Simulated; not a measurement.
BSiH2F3: results and run times by method

BSiH2F3 (SMILES B[Si](F)(F)F) has 7 atoms, and is taken here as neutral and with spin multiplicity 1. A run at the CCSD(T)/cc-pVDZ level (84 basis functions) took 21 s, on 1 thread of an Arm Neoverse V1.

Neighbour distances: Si–F 1.58 Å, B–Si 2.00 Å, B–H 1.19 Å. Single points, computed with an electronic-structure code. Settings: cc-pVDZ (84 functions). Each run used 1 thread of an Arm Neoverse V1.

Method   Energy (hartree)  Correlation energy (hartree)  HOMO–LUMO gap (eV)  Wall time  Notes
BLYP     −615.15924        –                             3.90                5.7 s
PBE      −614.72344        –                             3.82                5.7 s
r²SCAN   −615.04471        –                             4.54                11 s
HF       −613.25629        –                             13.52               2.3 s
B3LYP    −615.23169        –                             5.87                7.2 s
HSE06    −614.74673        –                             5.51                7.8 s
ωB97M-V  −615.10959        –                             10.59               72 s
B2PLYP   −614.84384        –                             –                   10 s       9 frozen orbitals
MP2      −613.98069        −0.72440                      –                   2.7 s      9 frozen orbitals
RPA@PBE  −614.31091        −1.10302                      –                   9.6 s      9 frozen orbitals
CCSD(T)  −614.01997        −0.76368                      –                   21 s       9 frozen orbitals

At the same numerical settings on the same kind of machine, B2PLYP took about 1.8 times as long as PBE, MP2 about 0.48 times and RPA@PBE about 1.7 times. A ratio under one can come from fewer iterations or a quieter host. No ratio to PBE is drawn for HSE06, ωB97M-V or CCSD(T), because of different settings or possibly different loads on the hosts. MP2 gives 95 % of the correlation energy of CCSD(T).

The CCSD(T) run was launched with:
    dft run run.yaml --threads 1 --pin off --max-ram 2610MiB --events-out events.jsonl --progress --plain --runs-dir runs

Each time is the wall time of a single run on a shared host, where other jobs can slow it. The program was a development build of December 2026, and later builds may differ in speed. Unless noted, its times include a search for a lower state from other starts. The results hold for the settings shown, and need not be converged.
